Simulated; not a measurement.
# C7H7CoO3 at 9 levels of theory: results, times and hardware

C7H7CoO3 has 18 atoms, and is taken here as neutral and with spin multiplicity 3, which need not be its ground state. A run at the RPA@PBE/def2-TZVP level (397 basis functions) took 12 s, on one NVIDIA H100 GPU and 2 threads of an AMD EPYC 7R13 (Zen 3), building on an earlier run.

Neighbour distances: Co–C 1.80 to 2.25 Å, C–O 1.16 Å, C–C 1.40 to 1.52 Å, C–H 1.10 to 1.11 Å. Single points, computed with an electronic-structure code. Settings: unrestricted; no search from other starts.

| Method | Basis | Energy (hartree) | Correlation energy (hartree) | Wall time | Hardware | Notes |
| --- | --- | --- | --- | --- | --- | --- |
| LDA | def2-TZVP (397 functions) | −1873.02846 | – | 7.0 s | 1 × NVIDIA H100 + 2 threads, AMD EPYC 7R13 (Zen 3) | started from an earlier run |
| PBE-D4 | def2-TZVP (397 functions) | −1878.87292 | – | 6.5 s | 1 × NVIDIA H100 + 2 threads, AMD EPYC 7R13 (Zen 3) | started from an earlier run |
| B97M-V | def2-TZVP (397 functions) | −1879.27547 | – | 11 s | 1 × NVIDIA H100 + 2 threads, AMD EPYC 7R13 (Zen 3) | started from an earlier run |
| r²SCAN-D4 | def2-TZVP (397 functions) | −1879.38158 | – | 8.5 s | 1 × NVIDIA H100 + 2 threads, AMD EPYC 7R13 (Zen 3) | started from an earlier run |
| HF | 6-31G (131 functions) | −1874.56716 | – | 13 s | 2 threads, AMD EPYC 7R13 (Zen 3) |  |
| B3LYP-D4 | 6-31G (131 functions) | −1879.12094 | – | 14 s | 2 threads, AMD EPYC 7R13 (Zen 3) |  |
| LC-ωPBE | def2-TZVP (397 functions) | −1879.07630 | – | 8.0 s | 1 × NVIDIA H100 + 2 threads, AMD EPYC 7R13 (Zen 3) | started from an earlier run |
| PBE0-D4 | def2-TZVP (397 functions) | −1878.81907 | – | 9.5 s | 1 × NVIDIA H100 + 2 threads, AMD EPYC 7R13 (Zen 3) | started from an earlier run |
| RPA@PBE | def2-TZVP (397 functions) | −1878.69760 | −3.77393 | 12 s | 1 × NVIDIA H100 + 2 threads, AMD EPYC 7R13 (Zen 3) | 15 frozen orbitals; started from an earlier run |

At the same numerical settings on the same kind of machine, B3LYP-D4/6-31G took about 1.1 times as long as HF/6-31G. No ratio to HF/6-31G is drawn for LC-ωPBE/def2-TZVP, PBE0-D4/def2-TZVP or RPA@PBE/def2-TZVP, since the runs differ in hardware and settings. ⟨S²⟩ of the unrestricted determinant reaches 3.00, against 2.00 for a pure spin state.

The RPA@PBE/def2-TZVP run was launched with `dft run in.yaml --threads 2 --pin off --events-out ev --progress --plain --max-ram 32768MiB --backend cuda --devices 0, --max-vram 18GiB`.

Each time is the wall time of a single run on a shared host, where other jobs can slow it. Other jobs may have used the GPU too. The times of the program are those of a development build of December 2026. Results belong to these settings; their convergence is not shown here.
